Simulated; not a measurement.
# What HF and r²SCAN cost for SnSi2H3F

SnSi2H3F (SMILES F[Si]([SiH3])=[Sn]) has 7 atoms, and is taken here as neutral and with spin multiplicity 1. A run at the r²SCAN-D4/def2-SVP level (91 basis functions) finished in 1.5 s, on 1 thread of an Intel Xeon 6975P-C (Granite Rapids).

Neighbour distances: Sn–Si 2.44 Å, Si–Si 2.32 Å, Si–F 1.65 Å, Si–H 1.47 Å. Single points, computed with an electronic-structure code. Each one ran with 1 thread of an Intel Xeon 6975P-C (Granite Rapids).

| Method | Basis | Energy (hartree) | HOMO–LUMO gap (eV) | Wall time | Notes |
| --- | --- | --- | --- | --- | --- |
| r²SCAN-D4 | def2-SVP (91 functions) | −894.64808 | 0.52 | 1.5 s | no search from other starts; core potential |
| HF | STO-3G (53 functions) | −6634.19527 | – | 0.66 s |  |

No cost ratio is given, since the runs differ in settings.

The r²SCAN-D4/def2-SVP run was launched with `dft run input.yaml --threads 1 --pin off --max-ram 2610MiB --events-out events.jsonl --progress --plain --runs-dir runs`.

Times are wall-clock times, each measured once on a host shared with other jobs, which makes it rough. The times of the program are those of a development build of December 2026. Unless noted, its times include a search for a lower state from other starts. The results hold for the settings shown, and need not be converged.
